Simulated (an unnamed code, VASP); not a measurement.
# How long does r²SCAN take for BePb2P2?

The system is a crystal of composition BePb2P2. A relaxation of cell and atoms at the r²SCAN+rVV10 level (10 atoms, 6×6×2 k mesh) finished in 65 s in the unnamed code, on 4 threads of an Arm Neoverse V1.

Starting cell: 10 atoms, space group P6_3/mmc, edges of 3.940, 3.940 and 16.828 Å, angles of 90°, 90° and 120°, 22.62 Å³ per atom. Relaxation of cell and atoms, run with the unnamed code. Settings: plane waves to 500 eV with PAW; a 6×6×2 k mesh; no spin polarisation. r²SCAN+rVV10 took 65 s on 4 threads of an Arm Neoverse V1. Result: relaxed volume 22.96 Å³/atom, no gap.

The cell is the same as at the start above. Single point with forces and stress, run with VASP 6.6.1. Settings: plane waves to 520 eV with PAW (Be, P, Pb_d); a 6×6×2 k mesh; no spin polarisation; PBEsol. Result: no gap, pressure 0.0 GPa, largest force 0.028 eV/Å.

The r²SCAN+rVV10 run was launched with `dft run input.yaml --threads 4 --pin off --max-ram 4608MiB --backend cpu --events-out ev --progress --plain --runs-dir out`.

Each time is the wall time of a single run on a host shared with other jobs, which makes it rough. The times of the unnamed code are those of a development build of December 2026. Results belong to these settings; their convergence is not shown here.
